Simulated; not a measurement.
# The cost of calculations on C3H11BKN

C3H11BKN has 17 atoms, and is taken here as neutral and with spin multiplicity 1. A run at the r²SCAN-D4/def2-SVP level (149 basis functions) took 4.2 s, on 2 threads of an Intel Xeon Platinum 8488C (Sapphire Rapids). Every run below took under ten seconds.

Neighbour distances include: K–N 2.56 Å, K–B 2.49 Å, C–N 1.46 Å, C–C 1.53 to 1.54 Å. Single points, run with an electronic-structure code. Each run used 2 threads of an Intel Xeon Platinum 8488C (Sapphire Rapids).

| Method | Basis | Energy (hartree) | Wall time | Notes |
| --- | --- | --- | --- | --- |
| r²SCAN-D4 | def2-SVP (149 functions) | −800.11359 | 4.2 s | no search from other starts |
| HF | STO-3G (49 functions) | −789.86080 | 0.40 s |  |

No cost ratio is given, since the runs differ in settings.

The r²SCAN-D4/def2-SVP run was launched with `dft run input.yaml --threads 2 --pin off --max-ram 4350MiB --events-out events.jsonl --progress --plain --runs-dir runs`.

Each time is the wall time of a single run on a shared host, where other jobs can slow it. The times of the program are those of a development build of December 2026. Unless noted, its times include a search for a lower state from other starts. The results hold for the settings shown, and need not be converged.
